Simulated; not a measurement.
# BPO4: results and run times by method

The system is a crystal of composition BPO4. A relaxation of cell and atoms at the r²SCAN+rVV10 level (6 atoms, 8×8×4 k mesh) needed 33 s, on 2 threads of an Arm Neoverse V2. Every run below took under ten minutes.

Starting cell: 6 atoms, space group P4/mmm, edges of 3.249, 3.249 and 5.665 Å, angles of 90°, 9.96 Å³ per atom. Relaxation of cell and atoms, run with an electronic-structure code. Settings: plane waves to 500 eV with PAW; an 8×8×4 k mesh; no spin polarisation. r²SCAN+rVV10 took 33 s on 2 threads of an Arm Neoverse V2. Result: relaxed volume 10.03 Å³/atom, no gap.

Starting cell: 6 atoms, space group P1, edges of 3.160, 3.080 and 4.422 Å, angles of 90.3°, 90.3° and 89.6°, 7.17 Å³ per atom. Relaxation of cell and atoms, computed with an electronic-structure code. Settings: plane waves to 420 eV with PAW; a 6×6×4 k mesh; no spin polarisation. PBEsol took 5.0 min on 2 threads of an Arm Neoverse V2. Result: relaxed volume 10.25 Å³/atom, gap 4.73 eV.

The r²SCAN+rVV10 run was launched with `dft run input.yaml --threads 2 --pin off --max-ram 2211MiB --backend cpu --events-out ev --progress --plain --runs-dir out`.

Times are wall-clock times, each measured once on a host shared with other jobs, which makes it rough. The program was a development build of December 2026, and later builds may differ in speed. Gaps are read on the k mesh, which can miss the band edges. The results hold for the settings shown, and need not be converged.
